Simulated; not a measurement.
# What PBE and PBE0 cost for CHY

CHY (SMILES [CH]#[Y]) has 3 atoms, and is taken here as neutral and with spin multiplicity 1. A run at the PBE0-D4/def2-SVP level (50 basis functions) took 0.52 s, on 2 threads of an Intel Xeon 6975P-C (Granite Rapids). Every run below took under ten seconds.

Neighbour distances: Y–C 1.90 Å, C–H 1.10 Å. Single points, computed with an electronic-structure code. Settings: core potential. Each run used 2 threads of an Intel Xeon 6975P-C (Granite Rapids).

| Method | Basis | Energy (hartree) | Wall time | Notes |
| --- | --- | --- | --- | --- |
| LDA | def2-TZVPP | −76.38676 | 1.4 s |  |
| PBE-D4 | def2-TZVPP | −76.81981 | 2.4 s |  |
| r²SCAN-D4 | def2-TZVPP | −76.84804 | 2.8 s |  |
| B3LYP-D4 | def2-TZVPP | −76.87571 | 2.9 s |  |
| PBE0-D4 | def2-SVP (50 functions) | −76.74368 | 0.52 s |  |
| ωB97M-V | def2-TZVPP | −76.75164 | 7.7 s |  |
| B2PLYP | def2-TZVPP | −76.74233 | 2.6 s | 1 frozen orbital |

On like hardware and at like settings, r²SCAN-D4/def2-TZVPP took about 1.1 times as long as PBE-D4/def2-TZVPP, ωB97M-V/def2-TZVPP about 3.2 times and B2PLYP/def2-TZVPP about 1.1 times. No ratio to PBE-D4/def2-TZVPP is drawn for PBE0-D4/def2-SVP, since the runs differ in settings.

The PBE0-D4/def2-SVP run was launched with `dft run input.yaml --threads 2 --pin off --max-ram 5120MiB --backend cpu --events-out ev --progress --plain --runs-dir out`.

Times are wall-clock times, each measured once on a host shared with other jobs, which makes it rough. The program was a development build of December 2026, and later builds may differ in speed. Unless noted, its times include a search for a lower state from other starts. The results hold for the settings shown, and need not be converged.
